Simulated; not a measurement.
# CH6GeSi at 4 levels of theory: results, times and hardware

CH6GeSi (SMILES [CH3][GeH][SiH2+]) has 9 atoms, and is taken here with a charge of +1 and with spin multiplicity 2. A run at the CCSD(T)/def2-SVP level (94 basis functions) finished in 8.4 s, on 2 threads of an Intel Xeon 6975P-C (Granite Rapids). Every run below took under ten seconds.

Neighbour distances include: Ge–Si 2.30 Å, Ge–C 1.93 Å, Ge–H 1.53 Å, Si–H 1.48 Å. Single points, computed with an electronic-structure code. Settings: unrestricted. Each run used 2 threads of an Intel Xeon 6975P-C (Granite Rapids).
- PBE0 (def2-TZVPD, 188 functions; also forces): 4.5 s; energy −2407.47788 hartree
- MP2 (def2-TZVPP, 205 functions; 15 frozen orbitals): 3.6 s; energy −2405.91186 hartree, correlation energy −0.51253 hartree
- CCSD(T) (def2-SVP, 94 functions; 15 frozen orbitals): 8.4 s; energy −2405.47984 hartree, correlation energy −0.49354 hartree

No ratio to PBE0/def2-TZVPD is drawn for MP2/def2-TZVPP or CCSD(T)/def2-SVP, since the runs differ in settings.

Another geometry was used too. Neighbour distances include: Ge–Si 2.36 Å, Ge–C 1.99 Å, Ge–H 1.54 Å, Si–H 1.46 to 1.47 Å. Single point, computed with an electronic-structure code. Settings: def2-SVP (94 functions); unrestricted; no search from other starts. r²SCAN-D4 took 1.3 s on 2 threads of an Intel Xeon 6975P-C (Granite Rapids). Result: energy −2407.43751 hartree.

The CCSD(T)/def2-SVP run was launched with `dft run input.yaml --threads 2 --pin off --max-ram 4350MiB --events-out events.jsonl --progress --plain --runs-dir runs`.

Each time is the wall time of a single run on a shared host, where other jobs can slow it. The program was a development build of December 2026, and later builds may differ in speed. Unless noted, its times include a search for a lower state from other starts. The results hold for the settings shown, and need not be converged.
